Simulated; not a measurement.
# C4H4FNS at 3 levels of theory: results, times and hardware

C4H4FNS (SMILES Cc1scnc1F) has 11 atoms, and is taken here as neutral and with spin multiplicity 1. A run at the CCSD(T)/def2-SVP level (122 basis functions) needed 27 s, on 2 threads of an Arm Neoverse V1. Every run below took under a minute.

Neighbour distances include: C–S 1.74 Å, C–F 1.33 Å, C–N 1.30 to 1.35 Å, C–C 1.38 to 1.49 Å. Single points, computed with an electronic-structure code. Each one ran with 2 threads of an Arm Neoverse V1.
- MP2 (def2-TZVPP, 284 functions; 11 frozen orbitals): 13 s; energy −706.59073 hartree, correlation energy −1.26124 hartree
- CCSD(T) (def2-SVP, 122 functions; 11 frozen orbitals): 27 s; energy −705.91158 hartree, correlation energy −1.08240 hartree

No ratio is drawn from the two times, since the runs differ in settings.

Another geometry was used too. Neighbour distances include: C–S 1.73 Å, C–F 1.33 Å, C–N 1.28 to 1.35 Å, C–C 1.37 to 1.48 Å. Single point, run with an electronic-structure code. Settings: def2-SVP (122 functions); no search from other starts. r²SCAN-D4 took 3.0 s on 2 threads of an Arm Neoverse V1. Result: energy −707.06713 hartree, HOMO–LUMO gap 4.44 eV.

The CCSD(T)/def2-SVP run was launched with `dft run input.yaml --threads 2 --pin off --max-ram 5220MiB --events-out events.jsonl --progress --plain --runs-dir runs`.

Each time is the wall time of a single run on a host shared with other jobs, which makes it rough. The program was a development build of December 2026, and later builds may differ in speed. Unless noted, its times include a search for a lower state from other starts. Results belong to these settings; their convergence is not shown here.
